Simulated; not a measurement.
# What HF and r²SCAN cost for CH3Al2Br

CH3Al2Br has 7 atoms, and is taken here as neutral and with spin multiplicity 3, which need not be its ground state. A run at the r²SCAN-D4/def2-SVP level (97 basis functions) needed 3.6 s, on 1 thread of an Intel Xeon 6975P-C (Granite Rapids). Every run below took under ten seconds.

Neighbour distances include: Al–Br 2.30 Å, Al–Al 2.74 Å, Al–C 1.99 Å, Al–H 1.56 to 1.57 Å. Single points, run with an electronic-structure code. Settings: unrestricted. Each run used 1 thread of an Intel Xeon 6975P-C (Granite Rapids).
- r²SCAN-D4 (def2-SVP, 97 functions; no search from other starts): 3.6 s; energy −3098.28944 hartree
- HF (STO-3G, 44 functions): 0.36 s; energy −3061.77788 hartree

No cost ratio is given, since the runs differ in settings.

The r²SCAN-D4/def2-SVP run was launched with `dft run input.yaml --threads 1 --pin off --max-ram 2610MiB --events-out events.jsonl --progress --plain --runs-dir runs`.

Each time is the wall time of a single run on a host shared with other jobs, which makes it rough. The times of the program are those of a development build of December 2026. Unless noted, its times include a search for a lower state from other starts. Results belong to these settings; their convergence is not shown here.
